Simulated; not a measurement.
# What PBE and r²SCAN cost for MgSi70N96

The system is a supercell of composition MgSi70N96 with a charge of −4 per cell. A run at the r²SCAN level (167 atoms, 1×1×1 k mesh) took 11 s, on one NVIDIA H100 GPU and 5 threads of an AMD EPYC 7R13 (Zen 3). Every run below took under a minute.

Cell: 167 atoms, edges of 13.273, 13.273 and 11.705 Å, angles of 90°, 90° and 120°, 10.69 Å³ per atom. Single points with forces, computed with an electronic-structure code. Settings: no spin polarisation. Hardware for each run: one NVIDIA H100 GPU and 5 threads of an AMD EPYC 7R13 (Zen 3).
- PBE (plane waves to 420 eV with PAW (an earlier set); 1×1×1 shifted mesh): 9.3 s; gap 0.08 eV, largest force 0.105 eV/Å
- r²SCAN (plane waves to 500 eV with PAW (an earlier set); 1×1×1 mesh): 11 s; gap 0.12 eV, largest force 0.442 eV/Å

No ratio is drawn from the two times, since the runs differ in settings. A busy host probably lengthened the run of PBE.

Each time is the wall time of a single run on a shared host, where other jobs can slow it. Other jobs may have used the GPU too. The program was a development build of December 2026, and later builds may differ in speed. Gaps lie between the cell's highest filled and lowest empty level on the k mesh. The results hold for the settings shown, and need not be converged.
